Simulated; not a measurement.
What PBE and HSE06 cost for MgSi47C48

The system is a supercell of composition MgSi47C48 with a charge of +1 per cell. A run at the HSE06 level (96 atoms, 1×1×1 shifted k mesh) needed 52 s, on one NVIDIA H100 GPU and 4 threads of an AMD EPYC 7R13 (Zen 3), building on an earlier run. Every run below took under a minute.

Cell: 96 atoms, edges of 10.718, 10.718 and 10.129 Å, angles of 90°, 90° and 120°, 10.50 Å³ per atom. Single points with forces, run with an electronic-structure code. Settings: a 1×1×1 shifted k mesh; spin-polarised; total moment held. Each one ran with one NVIDIA H100 GPU and 4 threads of an AMD EPYC 7R13 (Zen 3).

Method  Basis                         Gap (eV)  Largest force (eV/Å)  Net moment (μB)  Wall time  Notes
PBE     PAW (an earlier set), 420 eV  0.21      0.027                 1.00             4.9 s      started from an earlier run
r²SCAN  PAW (an earlier set), 500 eV  0.23      0.647                 1.00             7.2 s
HSE06   PAW (an earlier set), 420 eV  –         0.590                 –                52 s       started from an earlier run; also populations, field gradients and analysis of states

No ratio to PBE is drawn for r²SCAN or HSE06, since the runs differ in settings. At one k point in this cell, the results of HSE06 may be off.

Each time is the wall time of a single run on a host shared with other jobs, which makes it rough. Other jobs may have used the GPU too. The times of the program are those of a development build of December 2026. With spin, its times can include a search for a lower state. Gaps lie between the cell's highest filled and lowest empty level on the k mesh. The results hold for the settings shown, and need not be converged.
